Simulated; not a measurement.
# The cost of calculations on BSiH7SeO

BSiH7SeO (SMILES [BH3-][SeH+][SiH2]O) has 11 atoms, and is taken here as neutral and with spin multiplicity 3, which need not be its ground state. A run at the PBE0/def2-TZVPD level (240 basis functions) finished in 62 s, on 2 threads of an Arm Neoverse V1. Every run below took under five minutes.

Neighbour distances include: Si–Se 2.34 Å, B–Se 2.18 Å, Si–O 1.65 Å, Se–H 1.48 Å. Single point, run with an electronic-structure code. Settings: def2-TZVPD (240 functions); unrestricted. PBE0 took 62 s on 2 threads of an Arm Neoverse V1. Result: energy −2794.67931 hartree.

Another geometry was used too. Neighbour distances include: Si–Se 2.35 Å, B–Se 2.16 Å, Si–O 1.60 Å, Se–H 1.45 Å. Single point, computed with an electronic-structure code. Settings: def2-SVP (113 functions); unrestricted; no search from other starts. r²SCAN-D4 took 6.6 s on 2 threads of an Arm Neoverse V1. Result: energy −2794.58239 hartree.

The PBE0/def2-TZVPD run was launched with `dft run input.yaml --threads 2 --pin off --max-ram 4350MiB --events-out events.jsonl --progress --plain --runs-dir runs`.

Times are wall-clock times, each measured once on a shared host, where other jobs can slow it. The program was a development build of December 2026, and later builds may differ in speed. Unless noted, its times include a search for a lower state from other starts. Results belong to these settings; their convergence is not shown here.
